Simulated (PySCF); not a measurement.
The cost of calculations on C5H3F3O2

C5H3F3O2 (SMILES O=C1OC=CC1C(F)(F)F) has 13 atoms, and is taken here as neutral and with spin multiplicity 1. An NMR calculation at the PBE0/pcSseg-1 level (185 basis functions) needed 27 s in PySCF, on 1 thread of an Arm Neoverse V1.

Neighbour distances: C–F 1.33 to 1.34 Å, C–O 1.19 to 1.37 Å, C–C 1.33 to 1.55 Å, C–H 1.07 to 1.09 Å. NMR calculations with field gradients, computed with PySCF 2.14.0 (with in-house routines). Settings: density fitting. Hardware for each run: 1 thread of an Arm Neoverse V1.

Method  Basis                     Mean C shielding (ppm)  Mean H shielding (ppm)  HOMO–LUMO gap (eV)  Wall time  Notes
OLYP    STO-3G (53 functions)     141.2                   28.24                   4.58                11 s       also a triplet excitation
PBE0    pcSseg-1 (185 functions)  61.8                    26.17                   6.71                27 s

No cost ratio is given, since the runs differ in settings.

Each time is the wall time of a single run on a shared host, where other jobs can slow it. The results hold for the settings shown, and need not be converged.
